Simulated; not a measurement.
# How long does PBE0 take for Pb8Te9?

Pb8Te9 has 17 atoms, and is taken here with a charge of −1 and with spin multiplicity 2. A run at the PBE0-D4/def2-SVP level (442 basis functions) finished in 11 s, on one NVIDIA H100 GPU and 2 threads of an AMD EPYC 7R13 (Zen 3), building on an earlier run.

Neighbour distances: Pb–Pb 3.39 to 3.51 Å, Pb–Te 2.84 to 3.39 Å, Te–Te 2.93 to 3.18 Å. Single points, run with an electronic-structure code. Settings: def2-SVP (442 functions); unrestricted; density fitting; core potential; started from an earlier run. Hardware for each run: one NVIDIA H100 GPU and 2 threads of an AMD EPYC 7R13 (Zen 3).

| Method | Energy (hartree) | Wall time | Notes |
| --- | --- | --- | --- |
| PBE-D4 | −3956.42526 | 26 s |  |
| r²SCAN-D4 | −3957.81753 | 11 s | no search from other starts |
| PBE0-D4 | −3956.30168 | 11 s | no search from other starts |
| ωB97X-V | −3955.63712 | 28 s | no search from other starts |

No ratio to PBE-D4 is drawn for r²SCAN-D4, PBE0-D4 or ωB97X-V, since the runs differ in settings.

The PBE0-D4 run was launched with `dft run in.yaml --threads 2 --pin off --events-out ev --progress --plain --max-ram 32768MiB --backend cuda --devices 0, --max-vram 18GiB`.

Each time is the wall time of a single run on a shared host, where other jobs can slow it. Other jobs may have used the GPU too. The program was a development build of December 2026, and later builds may differ in speed. Unless noted, its times include a search for a lower state from other starts. Results belong to these settings; their convergence is not shown here.
